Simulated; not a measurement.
# Si4H9Br: results and run times by method

Si4H9Br (SMILES [SiH3][SiH2][SiH2][SiH2]Br) has 14 atoms, and is taken here as neutral and with spin multiplicity 1. A run at the CCSD(T)/def2-SVP level (149 basis functions) finished in 41 s, on 2 threads of an Arm Neoverse V2.

Neighbour distances: Si–Br 2.25 Å, Si–Si 2.34 to 2.35 Å, Si–H 1.49 to 1.50 Å. Single points, run with an electronic-structure code. Hardware for each run: 2 threads of an Arm Neoverse V2.
- MP2 (def2-TZVPP, 342 functions; 29 frozen orbitals): 19 s; energy −3734.24950 hartree, correlation energy −0.77923 hartree
- CCSD(T) (def2-SVP, 149 functions; 29 frozen orbitals): 41 s; energy −3733.47909 hartree, correlation energy −0.73559 hartree

No ratio is drawn from the two times, since the runs differ in settings.

Another geometry was used too. Neighbour distances: Si–Br 2.25 Å, Si–Si 2.32 to 2.33 Å, Si–H 1.46 to 1.47 Å. Single point, computed with an electronic-structure code. Settings: def2-SVP (149 functions); no search from other starts. r²SCAN-D4 took 3.9 s on 2 threads of an Arm Neoverse V2. Result: energy −3736.77607 hartree, HOMO–LUMO gap 5.44 eV.

The CCSD(T)/def2-SVP run was launched with `dft run input.yaml --threads 2 --pin off --max-ram 5220MiB --events-out events.jsonl --progress --plain --runs-dir runs`.

Each time is the wall time of a single run on a host shared with other jobs, which makes it rough. The program was a development build of December 2026, and later builds may differ in speed. Unless noted, its times include a search for a lower state from other starts. Results belong to these settings; their convergence is not shown here.
